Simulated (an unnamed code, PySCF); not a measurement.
The cost of calculations on C5H6F3

C5H6F3 (SMILES C=C[CH+]CC(F)(F)F) has 14 atoms, and is taken here with a charge of +1 and with spin multiplicity 1. A run at the CCSD(T)/def2-SVP level (142 basis functions) finished in 44 s in the unnamed code, on 4 threads of an Arm Neoverse V1.

Neighbour distances: C–F 1.32 to 1.34 Å, C–C 1.38 to 1.54 Å, C–H 1.10 to 1.12 Å. Single points, computed with the unnamed code. Each one ran with 4 threads of an Arm Neoverse V1.

Method   Basis                       Energy (hartree)  Correlation energy (hartree)  Wall time  Notes
MP2      def2-TZVPP (332 functions)  −492.57190        −1.51126                      9.6 s      8 frozen orbitals
CCSD(T)  def2-SVP (142 functions)    −491.74490        −1.27459                      44 s       8 frozen orbitals

No ratio is drawn from the two times, since the runs differ in settings.

Another geometry was used too. Neighbour distances: C–F 1.32 to 1.33 Å, C–C 1.36 to 1.56 Å, C–H 1.08 to 1.10 Å. NMR calculation, computed with PySCF 2.14.0 (with in-house routines). Settings: pcSseg-1 (166 functions); density fitting; PBE0. Result: mean C shielding 22.1 ppm, mean H shielding 23.66 ppm, HOMO–LUMO gap 5.17 eV.

Another geometry was used too. Neighbour distances: C–F 1.32 to 1.33 Å, C–C 1.36 to 1.56 Å, C–H 1.08 to 1.11 Å. Single point, run with the unnamed code. Settings: def2-SVP (142 functions); no search from other starts. r²SCAN-D4 took 1.8 s on 4 threads of an Arm Neoverse V1. Result: energy −492.72613 hartree.

The CCSD(T)/def2-SVP run was launched with:
    dft run input.yaml --threads 4 --pin off --max-ram 7830MiB --events-out events.jsonl --progress --plain --runs-dir runs

Times are wall-clock times, each measured once on a shared host, where other jobs can slow it. The unnamed code was a development build of December 2026, and later builds may differ in speed. Unless noted, its times include a search for a lower state from other starts. Results belong to these settings; their convergence is not shown here.
